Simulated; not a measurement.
# As2S3 at 5 levels of theory: results, times and hardware

The system is a crystal of composition As2S3. A run at the HSE06 level (20 atoms, 4×2×2 k mesh) needed 3.9 min, on one NVIDIA H100 GPU and 2 threads of an AMD EPYC 7R13 (Zen 3).

Cell: 20 atoms, space group P2_1/c, edges of 4.277, 9.634 and 12.194 Å, angles of 90°, 110° and 90°, 23.60 Å³ per atom. Single points with forces, stress and bands on a path, run with an electronic-structure code. Settings: no spin polarisation. Each one ran with one NVIDIA H100 GPU and 2 threads of an AMD EPYC 7R13 (Zen 3).
- PBE (plane waves to 420 eV with PAW; 6×4×2 mesh; also fields on a grid): 21 s; gap 1.86 eV, pressure 2.6 GPa, largest force 0.305 eV/Å
- r²SCAN (plane waves to 500 eV with PAW; 6×4×2 mesh): 29 s; gap 2.13 eV, pressure 0.8 GPa, largest force 0.060 eV/Å
- HSE06 (plane waves to 420 eV with PAW; 4×2×2 mesh): 3.9 min; gap 2.75 eV, pressure 0.2 GPa, largest force 0.261 eV/Å
- PBE0 (plane waves to 420 eV with PAW; 4×2×2 mesh; also fields on a grid): 2.6 min; gap 3.45 eV, pressure 0.1 GPa, largest force 0.283 eV/Å

No ratio to PBE is drawn for r²SCAN, HSE06 or PBE0, since the runs differ in settings.

Starting cell: 20 atoms, space group P2_1/c, edges of 4.256, 9.577 and 12.191 Å, angles of 90°, 109.8° and 90°, 23.38 Å³ per atom. Relaxations of cell and atoms, computed with an electronic-structure code. Settings: no spin polarisation.
- PBEsol-D3(BJ) (plane waves to 420 eV with PAW; 4×4×5 mesh; also fields on a grid): 3.1 min on 8 threads of an Intel Xeon Platinum 8259CL (Cascade Lake); relaxed volume 19.77 Å³/atom, gap 1.16 eV
- r²SCAN (plane waves to 500 eV with PAW (an earlier set); 6×2×2 mesh): 3.3 min on 6 threads of an Arm Neoverse V2; relaxed volume 25.68 Å³/atom, gap 2.36 eV

No ratio is drawn from the two times, since the runs differ in hardware and settings.

The r²SCAN (relaxation) run was launched with `dft run input.yaml --threads 6 --pin off --max-ram 14336MiB --backend cpu --events-out ev --progress --plain --runs-dir out`.

Each time is the wall time of a single run on a host shared with other jobs, which makes it rough. Other jobs may have used the GPU too. The program was a development build of December 2026, and later builds may differ in speed. Gaps are read on the k mesh, which can miss the band edges. The results hold for the settings shown, and need not be converged.
